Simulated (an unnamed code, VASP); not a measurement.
# The cost of calculations on CuSbF6

The system is a crystal of composition CuSbF6. A relaxation of cell and atoms at the r²SCAN+rVV10 level (8 atoms, 6×6×6 k mesh) needed 1.8 h in VASP, with 1 MPI rank on an Intel Xeon (Emerald Rapids).

Starting cell: 8 atoms, space group R-3m, edges of 4.733 Å, angles of 96.2°, 13.00 Å³ per atom. Relaxation of cell and atoms, computed with VASP 6.6.1. Settings: plane waves to 660 eV with PAW (Cu, F, Sb); a 6×6×6 k mesh; no spin polarisation. r²SCAN+rVV10 took 1.8 h with 1 MPI rank on an Intel Xeon (Emerald Rapids). Result: relaxed volume 12.34 Å³/atom, gap 0.15 eV.

The time of r²SCAN+rVV10 includes a first relaxation with PBE, which took 42 min.

Starting cell: 8 atoms, space group P1, edges of 4.753, 4.692 and 4.732 Å, angles of 97.3°, 95.2° and 96.2°, 12.93 Å³ per atom. Relaxation of cell and atoms, computed with the unnamed code. Settings: plane waves to 420 eV with PAW; a 4×4×4 k mesh; no spin polarisation; PBEsol. Result: relaxed volume 13.60 Å³/atom, no gap.

Each step of the r²SCAN+rVV10 run was launched with `mpirun -np 1 vasp_std > vasp.out`.

Each time is the wall time of a single run on a shared host, where other jobs can slow it. The unnamed code was a development build of December 2026. Gaps are read on the k mesh, which can miss the band edges. The results hold for the settings shown, and need not be converged.
